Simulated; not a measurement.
# Zn96TeO95 at 2 levels of theory: results, times and hardware

The system is a supercell of composition Zn96TeO95. A run at the HSE06 level (192 atoms, 1×1×1 shifted k mesh) took 5.7 min, on one NVIDIA GB300 GPU and 8 threads of an Arm Neoverse V2. Every run below took under ten minutes.

Cell: 192 atoms, edges of 12.920, 16.783 and 10.429 Å, angles of 90°, 11.78 Å³ per atom. Single point with forces, populations and analysis of states, computed with an electronic-structure code. Settings: plane waves to 420 eV with PAW; a 1×1×1 shifted k mesh; no spin polarisation; symmetry off. HSE06 took 5.7 min on one NVIDIA GB300 GPU and 8 threads of an Arm Neoverse V2. Result: gap 2.54 eV, largest force 0.085 eV/Å.

Starting cell: 192 atoms, edges of 12.920, 16.783 and 10.429 Å, angles of 90°, 11.78 Å³ per atom. Its atoms' positions may differ from those above. Relaxation of the atoms, run with an electronic-structure code. Further output: populations. Settings: plane waves to 420 eV with PAW; a 1×1×1 shifted k mesh; no spin polarisation; symmetry off. PBEsol took 46 s on one NVIDIA GB300 GPU and 8 threads of an Arm Neoverse V2. Result: gap 1.25 eV.

The HSE06 run was launched with `dft run in.yaml --threads 8 --pin off --max-ram 118750MiB --runs-dir r --events-out ev --progress --plain --backend cuda --devices 0,`.

Each time is the wall time of a single run on a host shared with other jobs, which makes it rough. Other jobs may have used the GPU too. The times of the program are those of a development build of December 2026. Gaps lie between the cell's highest filled and lowest empty level on the k mesh. Results belong to these settings; their convergence is not shown here.
